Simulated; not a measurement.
# Timings for CH5OSb: PBE, PBE0 and more

CH5OSb has 8 atoms, and is taken here with a charge of −1 and with spin multiplicity 2. A run at the PBE0-D4/def2-TZVPD level (178 basis functions) finished in 4.6 s, on 4 threads of an Arm Neoverse V1, building on an earlier run. Every run below took under ten seconds.

Neighbour distances: Sb–O 1.97 Å, C–O 1.40 Å, Sb–H 1.71 to 1.72 Å, C–H 1.09 to 1.10 Å. Single points, run with an electronic-structure code. Settings: def2-TZVPD (178 functions); unrestricted; no search from other starts; core potential; started from an earlier run. Each one ran with 4 threads of an Arm Neoverse V1.

| Method | Energy (hartree) | Wall time |
| --- | --- | --- |
| PBE-D4 | −356.46345 | 3.5 s |
| r²SCAN-D4 | −356.63082 | 7.0 s |
| PBE0-D4 | −356.47645 | 4.6 s |

No ratio to PBE-D4 is drawn for r²SCAN-D4 or PBE0-D4, because of a start from an earlier run. The highest filled level lies above zero in at least one run, where the extra charge is then held only by the finite basis.

The PBE0-D4 run was launched with `dft run in.yaml --threads 4 --pin off --events-out ev --progress --plain --max-ram 3916MiB`.

Each time is the wall time of a single run on a shared host, where other jobs can slow it. The program was a development build of December 2026, and later builds may differ in speed. Results belong to these settings; their convergence is not shown here.
